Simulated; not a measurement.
AlPH4: results and run times by method

AlPH4 has 6 atoms, and is taken here as neutral and with spin multiplicity 1. A run at the CCSDTQ/cc-pVDZ level (56 basis functions) finished in 19 s, on one NVIDIA H100 GPU and 2 threads of an AMD EPYC 7R13 (Zen 3). Every run below took under a minute.

Neighbour distances: Al–P 2.32 Å, P–H 1.42 Å, Al–H 1.59 Å. Single points, computed with an electronic-structure code.

Method    Basis                    Energy (hartree)  Correlation energy (hartree)  HOMO–LUMO gap (eV)  Wall time  Hardware                                            Notes
PBE       cc-pVTZ (124 functions)  −585.88612        –                             3.82                1.5 s      1 × NVIDIA H100 + 2 threads, AMD EPYC 7R13 (Zen 3)
r²SCAN    cc-pVTZ (124 functions)  −586.13742        –                             –                   1.7 s      1 × NVIDIA H100 + 2 threads, AMD EPYC 7R13 (Zen 3)
HF        cc-pVTZ (124 functions)  −585.00136        –                             –                   1.3 s      1 thread, AMD EPYC 7R13 (Zen 3)                     unrestricted
B3LYP     cc-pVTZ (124 functions)  −586.24272        –                             –                   1.9 s      1 × NVIDIA H100 + 2 threads, AMD EPYC 7R13 (Zen 3)
PBE0      cc-pVTZ (124 functions)  −585.94559        –                             5.62                1.4 s      1 × NVIDIA H100 + 2 threads, AMD EPYC 7R13 (Zen 3)
ωB97M-V   cc-pVTZ (124 functions)  −586.14150        –                             9.26                1.5 s      1 × NVIDIA H100 + 2 threads, AMD EPYC 7R13 (Zen 3)
B2PLYP    cc-pVTZ (124 functions)  −585.94830        –                             –                   1.6 s      1 × NVIDIA H100 + 2 threads, AMD EPYC 7R13 (Zen 3)  10 frozen orbitals
RPA@PBE   cc-pVTZ (124 functions)  −585.46425        −0.48800                      –                   1.7 s      1 × NVIDIA H100 + 2 threads, AMD EPYC 7R13 (Zen 3)  10 frozen orbitals
CCSD(T)   cc-pVTZ (124 functions)  −585.29566        −0.29428                      –                   3.4 s      1 thread, AMD EPYC 7R13 (Zen 3)                     10 frozen orbitals
BCCD(T)   cc-pVTZ (124 functions)  −585.29571        −0.29434                      –                   1.6 s      1 × NVIDIA H100 + 2 threads, AMD EPYC 7R13 (Zen 3)  10 frozen orbitals
CCSDT(Q)  cc-pVTZ (124 functions)  −585.29736        −0.29599                      –                   16 s       1 × NVIDIA H100 + 2 threads, AMD EPYC 7R13 (Zen 3)  10 frozen orbitals
CCSDTQ    cc-pVDZ (56 functions)   −585.21695        −0.24243                      –                   19 s       1 × NVIDIA H100 + 2 threads, AMD EPYC 7R13 (Zen 3)  10 frozen orbitals

No ratio to PBE/cc-pVTZ is drawn for the higher levels, because of different hardware or settings or a GPU on a shared host. CCSDT(Q)/cc-pVTZ lies 1.70 millihartree below CCSD(T)/cc-pVTZ.

The CCSDTQ/cc-pVDZ run was launched with:
    dft run in.yaml --threads 2 --pin off --events-out ev --progress --plain --max-ram 16896MiB --backend cuda --devices 0, --max-vram 18GiB

Each time is the wall time of a single run on a host shared with other jobs, which makes it rough. Other jobs may have used the GPU too. The program was a development build of December 2026, and later builds may differ in speed. Unless noted, its times include a search for a lower state from other starts. Results belong to these settings; their convergence is not shown here.
